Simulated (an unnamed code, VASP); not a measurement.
# The cost of calculations on SrHfN2

The system is a crystal of composition SrHfN2. A run at the r²SCAN level (8 atoms, 8×4×4 k mesh) finished in 57 s in the unnamed code, on 2 threads of an Arm Neoverse V2.

Cell: 8 atoms, space group Pmc2_1, edges of 3.652, 6.893 and 5.755 Å, angles of 90°, 18.11 Å³ per atom. Single points with forces, stress and bands on a path, run with the unnamed code. Settings: an 8×4×4 k mesh; no spin polarisation. Each run used 2 threads of an Arm Neoverse V2.

| Method | Basis | Gap (eV) | Pressure (GPa) | Largest force (eV/Å) | Wall time |
| --- | --- | --- | --- | --- | --- |
| PBE | PAW, 420 eV | 1.72 | 1.8 | 0.195 | 26 s |
| r²SCAN | PAW, 500 eV | 2.04 | 0.0 | 0.003 | 57 s |

No cost ratio is given, since the runs differ in settings.

Starting cell: 8 atoms, space group Pmc2_1, edges of 3.636, 6.864 and 5.681 Å, angles of 90°, 17.73 Å³ per atom. Relaxation of cell and atoms, run with VASP 6.6.1. Settings: plane waves to 660 eV with PAW (Hf_pv, N, Sr_sv); a 6×4×4 k mesh; no spin polarisation; r²SCAN+rVV10. Result: relaxed volume 17.95 Å³/atom, gap 1.97 eV.

r²SCAN+rVV10 includes a first relaxation with PBE.

The r²SCAN run was launched with `dft run input.yaml --threads 2 --pin off --max-ram 3686MiB --backend cpu --events-out ev --progress --plain --runs-dir out`.

Times are wall-clock times, each measured once on a shared host, where other jobs can slow it. The unnamed code was a development build of December 2026, and later builds may differ in speed. Gaps are read on the k mesh, which can miss the band edges. The results hold for the settings shown, and need not be converged.
